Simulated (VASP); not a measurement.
# GeSi15 at 2 levels of theory: results, times and hardware

The system is a periodic cell of composition GeSi15. A run at the HSE06 level (64 atoms, 1×1×1 k mesh) took 7.2 min in VASP, on one NVIDIA H100 GPU and 4 MPI ranks on an AMD EPYC 7R13 (Zen 3).

Cell: 64 atoms, space group P1, edges of 10.892 Å, angles of 90°, 20.19 Å³ per atom. Single points with forces and stress, computed with VASP 6.6.1. Settings: a 1×1×1 k mesh; no spin polarisation.

| Method | Basis | Gap (eV) | Pressure (GPa) | Largest force (eV/Å) | Wall time | Hardware | Notes |
| --- | --- | --- | --- | --- | --- | --- | --- |
| r²SCAN | PAW (Ge_d, Si), 550 eV | 0.80 | 1.1 | 0.105 | 16 min | 1 MPI rank, AMD EPYC (Zen 5) |  |
| HSE06 | PAW (Ge_d, Si), 410 eV | 1.24 | 0.8 | 0.088 | 7.2 min | 1 × NVIDIA H100 + 4 MPI ranks, AMD EPYC 7R13 (Zen 3) | PRECFOCK = Fast |

No ratio is drawn from the two times, since the runs differ in hardware and settings. The times of r²SCAN and HSE06 include a first step with PBE, which took 4.5 min and 2.1 min. A busy host probably lengthened the run of HSE06.

Each step of the HSE06 run was launched with `mpirun -np 4 vasp_gam > vasp.out`.

Each time is the wall time of a single run on a host shared with other jobs, which makes it rough. Other jobs may have used the GPU too. Gaps are read on the k mesh, which can miss the band edges. The results hold for the settings shown, and need not be converged.
